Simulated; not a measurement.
# Timings for C2H6BeO: PBE, PBE0 and more

C2H6BeO has 10 atoms, and is taken here as neutral and with spin multiplicity 3, which need not be its ground state. A run at the PBE0-D4/def2-TZVP level (148 basis functions) finished in 9.5 s, on 4 threads of an Arm Neoverse V1.

Neighbour distances: C–O 1.38 Å, Be–O 1.39 Å, Be–C 1.69 Å, C–H 1.09 to 1.10 Å. Single points, run with an electronic-structure code. Settings: def2-TZVP (148 functions); unrestricted; no search from other starts. Each one ran with 4 threads of an Arm Neoverse V1.

| Method | Energy (hartree) | Wall time | Notes |
| --- | --- | --- | --- |
| PBE-D4 | −169.44660 | 6.0 s | started from an earlier run |
| r²SCAN-D4 | −169.56375 | 13 s | started from an earlier run |
| PBE0-D4 | −169.44741 | 9.5 s |  |

No ratio to PBE-D4 is drawn for r²SCAN-D4 or PBE0-D4, because of different settings or a start from an earlier run.

The PBE0-D4 run was launched with `dft run in.yaml --threads 4 --pin off --events-out ev --progress --plain --max-ram 3916MiB`.

Times are wall-clock times, each measured once on a shared host, where other jobs can slow it. The times of the program are those of a development build of December 2026. Results belong to these settings; their convergence is not shown here.
